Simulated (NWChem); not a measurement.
# The cost of calculations on C2H5AlS2

C2H5AlS2 has 10 atoms, and is taken here as neutral and with spin multiplicity 1. A run at the PBE0/def2-SVP level (107 basis functions) needed 15 s in NWChem, on 1 thread of an AMD EPYC 9R45 (Zen 5). Every run below took under a minute.

Neighbour distances include: S–S 2.12 Å, Al–S 2.18 to 2.74 Å, C–S 1.82 Å, Al–C 1.94 to 1.96 Å. Single points with forces, computed with NWChem 7.3.0. Hardware for each run: 1 thread of an AMD EPYC 9R45 (Zen 5).

| Method | Basis | Energy (hartree) | HOMO–LUMO gap (eV) | Dipole (D) | Wall time |
| --- | --- | --- | --- | --- | --- |
| HF | 6-311+G** (164 functions) | −1115.69682 | 9.42 | 4.09 | 56 s |
| PBE0 | def2-SVP (107 functions) | −1117.20334 | 4.94 | 3.59 | 15 s |

No cost ratio is given, since the runs differ in settings.

The PBE0/def2-SVP run was launched with `python run.py`.

Each time is the wall time of a single run on a host shared with other jobs, which makes it rough. Results belong to these settings; their convergence is not shown here.
